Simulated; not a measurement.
# Ta3RhN4: results and run times by method

The system is a crystal of composition Ta3RhN4. A run at the r²SCAN level (8 atoms, 10×10×4 k mesh) finished in 42 s, on 1 thread of an Arm Neoverse V1. Every run below took under a minute.

Cell: 8 atoms, space group P4/mmm, edges of 2.990, 2.990 and 10.047 Å, angles of 90°, 11.22 Å³ per atom. Single points with forces and stress, run with an electronic-structure code. Settings: no spin polarisation. Each run used 1 thread of an Arm Neoverse V1.

| Method | Basis | k mesh | Gap (eV) | Pressure (GPa) | Largest force (eV/Å) | Wall time |
| --- | --- | --- | --- | --- | --- | --- |
| PBE | PAW, 420 eV | 8×8×2 | none | 0.0 | 0.094 | 6.8 s |
| r²SCAN | PAW, 500 eV | 10×10×4 | none | −5.0 | 0.173 | 42 s |

No cost ratio is given, since the runs differ in settings.

The r²SCAN run was launched with `dft run input.yaml --threads 1 --pin off --max-ram 2560MiB --backend cpu --events-out ev --progress --plain --runs-dir out`.

Times are wall-clock times, each measured once on a shared host, where other jobs can slow it. The program was a development build of December 2026, and later builds may differ in speed. Results belong to these settings; their convergence is not shown here.
